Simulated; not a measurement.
# Timings for Ge2H4F2: PBE, CCSD(T) and more

Ge2H4F2 has 8 atoms, and is taken here with a charge of +1 and with spin multiplicity 2. A run at the CCSD(T)/def2-TZVPP level (214 basis functions) finished in 26 s, on one NVIDIA H100 GPU and 2 threads of an AMD EPYC 7R13 (Zen 3). Every run below took under a minute.

Neighbour distances: Ge–Ge 2.42 Å, Ge–F 1.73 Å, Ge–H 1.53 to 1.54 Å. Single points, run with an electronic-structure code. Settings: unrestricted.

| Method | Basis | Energy (hartree) | Correlation energy (hartree) | Wall time | Hardware | Notes |
| --- | --- | --- | --- | --- | --- | --- |
| PBE-D4 | def2-TZVPP (214 functions) | −4355.06322 | – | 8.5 s | 2 threads, AMD EPYC 7R13 (Zen 3) |  |
| B97M-V | def2-TZVPP (214 functions) | −4355.02739 | – | 22 s | 2 threads, AMD EPYC 7R13 (Zen 3) |  |
| r²SCAN-D4 | def2-TZVPP (214 functions) | −4355.78024 | – | 14 s | 2 threads, AMD EPYC 7R13 (Zen 3) |  |
| B3LYP-D4 | def2-TZVPP (214 functions) | −4355.97670 | – | 9.5 s | 2 threads, AMD EPYC 7R13 (Zen 3) |  |
| PBE0-D4 | def2-TZVPP (214 functions) | −4355.15791 | – | 11 s | 2 threads, AMD EPYC 7R13 (Zen 3) |  |
| ωB97M-V | def2-TZVPP (214 functions) | −4355.57532 | – | 27 s | 2 threads, AMD EPYC 7R13 (Zen 3) |  |
| B2PLYP | def2-TZVPP (214 functions) | −4355.02635 | – | 21 s | 2 threads, AMD EPYC 7R13 (Zen 3) | 20 frozen orbitals |
| MP2 | def2-QZVPP (412 functions) | −4353.39079 | −1.56898 | 17 s | 1 × NVIDIA H100 + 2 threads, AMD EPYC 7R13 (Zen 3) | 20 frozen orbitals |
| CCSD(T) | def2-TZVPP (214 functions) | −4352.77148 | −1.04550 | 26 s | 1 × NVIDIA H100 + 2 threads, AMD EPYC 7R13 (Zen 3) | 20 frozen orbitals |

No ratio to PBE-D4/def2-TZVPP is drawn for the higher levels, because of different hardware or settings or searches for a lower state.

The CCSD(T)/def2-TZVPP run was launched with `dft run in.yaml --threads 2 --pin off --events-out ev --progress --plain --max-ram 32768MiB --backend cuda --devices 0, --max-vram 18GiB`.

Each time is the wall time of a single run on a host shared with other jobs, which makes it rough. Other jobs may have used the GPU too. The program was a development build of December 2026, and later builds may differ in speed. Unless noted, its times include a search for a lower state from other starts. The results hold for the settings shown, and need not be converged.
